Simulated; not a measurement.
# AlH5O3 at 2 levels of theory: results, times and hardware

AlH5O3 has 9 atoms, and is taken here as neutral and with spin multiplicity 1. A geometry optimisation at the PBE0-D4/6-31G* level (74 basis functions) finished in 33 s, on 1 thread of an Arm Neoverse V1.

Neighbour distances at the start: Al–O 1.71 Å, Al–H 1.57 Å, O–H 0.96 to 0.99 Å. No bond of normal length joins AlH3O2 and H2O, which come within 1.87 Å. Geometry optimisation, computed with an electronic-structure code. Settings: 6-31G* (74 functions). PBE0-D4 took 33 s on 1 thread of an Arm Neoverse V1. Result: energy −470.84232 hartree, dipole 2.34 D.

Neighbour distances at the start: Al–O 1.72 Å, Al–H 1.57 Å, O–H 0.97 to 1.00 Å. No bond of normal length joins AlH3O2 and H2O, which come within 1.87 Å. Geometry optimisation, run with an electronic-structure code. Settings: def2-SVP (85 functions). PBE took 6.8 s on 2 threads of an AMD EPYC 9R45 (Zen 5). Result: energy −470.59771 hartree, dipole 1.78 D.

The PBE0-D4/6-31G* run was launched with `dft run input.yaml --threads 1 --pin off --max-ram 2048MiB --backend cpu --events-out ev --progress --plain --runs-dir out`.

Times are wall-clock times, each measured once on a host shared with other jobs, which makes it rough. The times of the program are those of a development build of December 2026. Unless noted, its times include a search for a lower state from other starts. Results belong to these settings; their convergence is not shown here.
